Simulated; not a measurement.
# Timings for AlSbH3F: PBE, MP2 and more

AlSbH3F has 6 atoms, and is taken here with a charge of −1 and with spin multiplicity 2. A run at the MP2/def2-TZVP level (136 basis functions) took 6.3 s, on 1 thread of an Arm Neoverse V1. Every run below took under a minute.

Neighbour distances: Al–Sb 2.80 Å, Al–F 1.72 Å, Sb–H 1.73 to 1.74 Å, Al–H 1.64 Å. Single points, computed with an electronic-structure code. Settings: def2-TZVP (136 functions); unrestricted; core potential. Each one ran with 1 thread of an Arm Neoverse V1.
- PBE: 6.0 s; energy −584.23798 hartree
- HF: 4.5 s; energy −582.50403 hartree
- B3LYP: 7.8 s; energy −584.59124 hartree
- ωB97M-V: 32 s; energy −584.38285 hartree
- MP2 (10 frozen orbitals): 6.3 s; energy −583.18397 hartree, correlation energy −0.67993 hartree

No ratio to PBE is drawn for B3LYP, ωB97M-V or MP2, because of searches for a lower state.

The MP2 run was launched with `dft run input.yaml --threads 1 --pin off --max-ram 3480MiB --events-out events.jsonl --progress --plain --runs-dir runs`.

Each time is the wall time of a single run on a shared host, where other jobs can slow it. The program was a development build of December 2026, and later builds may differ in speed. Unless noted, its times include a search for a lower state from other starts. Results belong to these settings; their convergence is not shown here.
